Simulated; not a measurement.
# What PBE0 and CCSD(T) cost for CH2GeKLiO

CH2GeKLiO has 7 atoms, and is taken here as neutral and with spin multiplicity 1. A run at the CCSD(T)/def2-SVP level (103 basis functions) took 13 s, on 2 threads of an Arm Neoverse V1. Every run below took under a minute.

Neighbour distances include: K–Ge 3.14 Å, Ge–O 1.85 Å, Ge–C 1.92 Å, Li–Ge 2.42 Å. Single points, run with an electronic-structure code. Hardware for each run: 2 threads of an Arm Neoverse V1.

| Method | Basis | Energy (hartree) | Correlation energy (hartree) | HOMO–LUMO gap (eV) | Dipole (D) | Wall time | Notes |
| --- | --- | --- | --- | --- | --- | --- | --- |
| PBE0 | def2-TZVPD (202 functions) | −2798.50575 | – | 3.43 | 8.37 | 9.3 s | also forces |
| MP2 | def2-TZVPP (190 functions) | −2796.82569 | −0.88191 | – | – | 5.7 s | 16 frozen orbitals |
| CCSD(T) | def2-SVP (103 functions) | −2796.11485 | −0.65656 | – | – | 13 s | 16 frozen orbitals |

No ratio to PBE0/def2-TZVPD is drawn for MP2/def2-TZVPP or CCSD(T)/def2-SVP, since the runs differ in settings.

The CCSD(T)/def2-SVP run was launched with `dft run input.yaml --threads 2 --pin off --max-ram 4350MiB --events-out events.jsonl --progress --plain --runs-dir runs`.

Each time is the wall time of a single run on a host shared with other jobs, which makes it rough. The times of the program are those of a development build of December 2026. Unless noted, its times include a search for a lower state from other starts. Results belong to these settings; their convergence is not shown here.
